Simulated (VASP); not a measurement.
# Timings for ZrInNSeS: PBE and HSE06

The system is a slab of composition ZrInNSeS. A run at the HSE06 level (5 atoms, 6×6×1 k mesh) finished in 6.1 min in VASP, on one NVIDIA H100 GPU and 1 MPI rank on an AMD EPYC 7R13 (Zen 3). Every run below took under ten minutes.

Cell: 5 atoms, edges of 3.622, 3.622 and 36.100 Å, angles of 90°, 90° and 120°. Single points with forces and stress, computed with VASP 6.6.1. Settings: plane waves to 520 eV with PAW (In_d, N, S, Se, Zr_sv); a 6×6×1 k mesh; no spin polarisation. Each one ran with one NVIDIA H100 GPU and 1 MPI rank on an AMD EPYC 7R13 (Zen 3).

| Method | Gap (eV) | Largest force (eV/Å) | Wall time | Notes |
| --- | --- | --- | --- | --- |
| PBE | 0.41 | 0.122 | 38 s | also fields on a grid |
| HSE06 | 0.86 | 0.246 | 6.1 min |  |

No ratio is drawn from the two times, since the runs differ in settings. The gap is 0.45 eV wider with HSE06 than with PBE. The time of HSE06 includes a first step with PBE, which took 27 s. A busy host probably lengthened the runs of PBE and HSE06.

Each step of the HSE06 run was launched with `mpirun -np 1 vasp_std > vasp.out`.

Each time is the wall time of a single run on a host shared with other jobs, which makes it rough. Other jobs may have used the GPU too. Gaps lie between the cell's highest filled and lowest empty level on the k mesh. Results belong to these settings; their convergence is not shown here.
